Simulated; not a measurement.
# C3H10AlNO at 2 levels of theory: results, times and hardware

C3H10AlNO has 16 atoms, and is taken here as neutral and with spin multiplicity 1. A run at the r²SCAN-D4/def2-SVP level (138 basis functions) needed 2.3 s, on 2 threads of an Intel Xeon Platinum 8375C (Ice Lake).

Neighbour distances include: Al–O 1.67 Å, Al–C 2.03 to 2.14 Å, C–O 1.39 Å, C–N 1.28 Å. Single points, computed with an electronic-structure code. Hardware for each run: 2 threads of an Intel Xeon Platinum 8375C (Ice Lake).
- r²SCAN-D4 (def2-SVP, 138 functions; no search from other starts): 2.3 s; energy −492.29422 hartree, HOMO–LUMO gap 2.68 eV
- HF (STO-3G, 44 functions): 0.28 s; energy −484.58547 hartree

No ratio is drawn from the two times, since the runs differ in settings.

The r²SCAN-D4/def2-SVP run was launched with `dft run input.yaml --threads 2 --pin off --max-ram 5220MiB --events-out events.jsonl --progress --plain --runs-dir runs`.

Each time is the wall time of a single run on a shared host, where other jobs can slow it. The times of the program are those of a development build of December 2026. Unless noted, its times include a search for a lower state from other starts. Results belong to these settings; their convergence is not shown here.
